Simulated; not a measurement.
# C2H8BMgS: results and run times by method

C2H8BMgS (SMILES B[S+]([MgH])CC) has 13 atoms, and is taken here with a charge of +1 and with spin multiplicity 1. A run at the r²SCAN-D4/def2-SVP level (118 basis functions) needed 2.3 s, on 2 threads of an Arm Neoverse V2.

Neighbour distances include: Mg–S 2.44 Å, C–S 1.84 Å, B–S 1.75 Å, C–C 1.52 Å. Single points, computed with an electronic-structure code. Hardware for each run: 2 threads of an Arm Neoverse V2.

| Method | Basis | Energy (hartree) | Wall time | Notes |
| --- | --- | --- | --- | --- |
| r²SCAN-D4 | def2-SVP (118 functions) | −703.49903 | 2.3 s | no search from other starts |
| HF | STO-3G (41 functions) | −694.05045 | 0.16 s |  |

No cost ratio is given, since the runs differ in settings.

The r²SCAN-D4/def2-SVP run was launched with `dft run input.yaml --threads 2 --pin off --max-ram 4350MiB --events-out events.jsonl --progress --plain --runs-dir runs`.

Times are wall-clock times, each measured once on a host shared with other jobs, which makes it rough. The program was a development build of December 2026, and later builds may differ in speed. Unless noted, its times include a search for a lower state from other starts. Results belong to these settings; their convergence is not shown here.
